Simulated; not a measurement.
C2H2O2S at 11 levels of theory: results, times and hardware

C2H2O2S (SMILES S=C1OCO1) has 7 atoms, and is taken here as neutral and with spin multiplicity 1. A run at the CCSD(T)/def2-TZVPP level (194 basis functions) needed 11 s, on 2 threads of an AMD EPYC 9R45 (Zen 5). Every run below took under a minute.

Neighbour distances: C–S 1.59 Å, C–O 1.36 to 1.42 Å, C–H 1.09 Å. Single points, computed with an electronic-structure code. Each run used 2 threads of an AMD EPYC 9R45 (Zen 5).

Method     Basis                       Energy (hartree)  Correlation energy (hartree)  HOMO–LUMO gap (eV)  Dipole (D)  Wall time  Notes
BLYP-D4    def2-TZVPP (194 functions)  −626.08856        –                             3.99                –           0.95 s
revPBE-D4  def2-TZVPP (194 functions)  −626.00709        –                             4.08                –           0.95 s
B97M-V     def2-TZVPP (194 functions)  −625.97769        –                             4.58                –           3.3 s
r²SCAN-D4  def2-TZVPP (194 functions)  −625.98224        –                             4.46                3.84        1.9 s      also forces
BHLYP-D4   def2-TZVPP (194 functions)  −625.99621        –                             8.29                –           1.2 s
HSE06-D4   def2-TZVPP (194 functions)  −625.72177        –                             5.39                –           1.3 s
PBE0-D4    def2-TZVPP (194 functions)  −625.73953        –                             6.17                –           1.3 s
B2PLYP     def2-TZVPP (194 functions)  −625.83323        –                             –                   –           2.2 s      9 frozen orbitals
MP2        def2-QZVPP (358 functions)  −625.25392        −1.01757                      –                   –           8.0 s      9 frozen orbitals
RPA@PBE    def2-TZVPP (194 functions)  −625.62151        −1.47250                      –                   –           2.0 s      9 frozen orbitals
CCSD(T)    def2-TZVPP (194 functions)  −625.22390        −1.00854                      –                   –           11 s       9 frozen orbitals

With matching settings and hardware, B2PLYP/def2-TZVPP took about 0.66 times as long as B97M-V/def2-TZVPP, RPA@PBE/def2-TZVPP about 0.60 times and CCSD(T)/def2-TZVPP about 3.3 times. A ratio under one can come from fewer iterations or a quieter host. No ratio to B97M-V/def2-TZVPP is drawn for MP2/def2-QZVPP, since the runs differ in settings.

The CCSD(T)/def2-TZVPP run was launched with:
    dft run in.yaml --threads 2 --pin off --events-out ev --progress --plain --max-ram 4352MiB

Each time is the wall time of a single run on a shared host, where other jobs can slow it. The program was a development build of December 2026, and later builds may differ in speed. Unless noted, its times include a search for a lower state from other starts. Results belong to these settings; their convergence is not shown here.
